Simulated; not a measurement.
GeSi3HCl9: results and run times by method

GeSi3HCl9 (SMILES Cl[Si](Cl)(Cl)[GeH]([Si](Cl)(Cl)Cl)[Si](Cl)(Cl)Cl) has 14 atoms, and is taken here as neutral and with spin multiplicity 1. A run at the CCSD(T)/def2-TZVPP level (566 basis functions) took 77 s, on one NVIDIA H100 GPU and 11 threads of an AMD EPYC 7R13 (Zen 3). Every run below took under five minutes.

Neighbour distances: Ge–Si 2.38 Å, Si–Cl 2.03 to 2.04 Å, Ge–H 1.54 Å. Single points, computed with an electronic-structure code. Each run used one NVIDIA H100 GPU and 11 threads of an AMD EPYC 7R13 (Zen 3).

Method     Basis                       Energy (hartree)  Correlation energy (hartree)  HOMO–LUMO gap (eV)  Dipole (D)  Wall time  Notes
BLYP-D4    def2-TZVPP (566 functions)  −7088.64766       –                             5.21                –           3.9 s
revPBE-D4  def2-TZVPP (566 functions)  −7087.53182       –                             5.27                –           6.0 s
B97M-V     def2-TZVPP (566 functions)  −7086.90367       –                             5.88                –           6.0 s
r²SCAN-D4  def2-TZVPP (566 functions)  −7088.24098       –                             5.74                0.72        4.2 s      also forces
BHLYP-D4   def2-TZVPP (566 functions)  −7088.60344       –                             9.21                –           6.0 s
HSE06-D4   def2-TZVPP (566 functions)  −7086.54347       –                             6.43                –           5.5 s
PBE0-D4    def2-TZVPP (566 functions)  −7086.63166       –                             7.18                –           5.5 s
PBE-QIDH   def2-TZVPP (566 functions)  −7085.27392       –                             –                   –           5.5 s      69 frozen orbitals
MP2        def2-QZVPP (959 functions)  −7081.85288       −2.76257                      –                   –           11 s       69 frozen orbitals
RPA@PBE    def2-TZVPP (566 functions)  −7082.41862       −3.69284                      –                   –           4.9 s      69 frozen orbitals
CCSD(T)    def2-TZVPP (566 functions)  −7081.44570       −2.53622                      –                   –           77 s       69 frozen orbitals

No ratio to BLYP-D4/def2-TZVPP is drawn for the higher levels, because of different settings or a GPU on a shared host.

The CCSD(T)/def2-TZVPP run was launched with:
    dft run in.yaml --threads 11 --pin off --events-out ev --progress --plain --max-ram 174080MiB --backend cuda --devices 0, --max-vram 75GiB

Each time is the wall time of a single run on a host shared with other jobs, which makes it rough. The times of the program are those of a development build of December 2026. Unless noted, its times include a search for a lower state from other starts. Results belong to these settings; their convergence is not shown here.
